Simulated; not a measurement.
What r²SCAN and CCSD(T) cost for C3H9BSi

C3H9BSi (SMILES BC1CC1[SiH3]) has 14 atoms, and is taken here as neutral and with spin multiplicity 1. A run at the CCSD(T)/def2-SVP level (119 basis functions) finished in 4.5 s, on 2 threads of an Intel Xeon 6975P-C (Granite Rapids).

Neighbour distances include: Si–C 1.87 Å, C–C 1.49 to 1.56 Å, B–C 1.53 Å, Si–H 1.49 to 1.50 Å. Single points, run with an electronic-structure code. Each run used 2 threads of an Intel Xeon 6975P-C (Granite Rapids).

Method   Basis                       Energy (hartree)  Correlation energy (hartree)  Wall time  Notes
MP2      def2-TZVPP (292 functions)  −433.20830        −0.73608                      5.1 s      9 frozen orbitals
CCSD(T)  def2-SVP (119 functions)    −432.90755        −0.69089                      4.5 s      9 frozen orbitals

No ratio is drawn from the two times, since the runs differ in settings.

Another geometry was used too. Neighbour distances include: Si–C 1.88 Å, C–C 1.48 to 1.54 Å, B–C 1.53 Å, Si–H 1.46 Å. Single point, run with an electronic-structure code. Settings: def2-SVP (119 functions); no search from other starts. r²SCAN-D4 took 1.1 s on 2 threads of an Intel Xeon 6975P-C (Granite Rapids). Result: energy −433.69934 hartree, HOMO–LUMO gap 5.56 eV.

The CCSD(T)/def2-SVP run was launched with:
    dft run input.yaml --threads 2 --pin off --max-ram 5220MiB --events-out events.jsonl --progress --plain --runs-dir runs

Each time is the wall time of a single run on a shared host, where other jobs can slow it. The program was a development build of December 2026, and later builds may differ in speed. Unless noted, its times include a search for a lower state from other starts. Results belong to these settings; their convergence is not shown here.
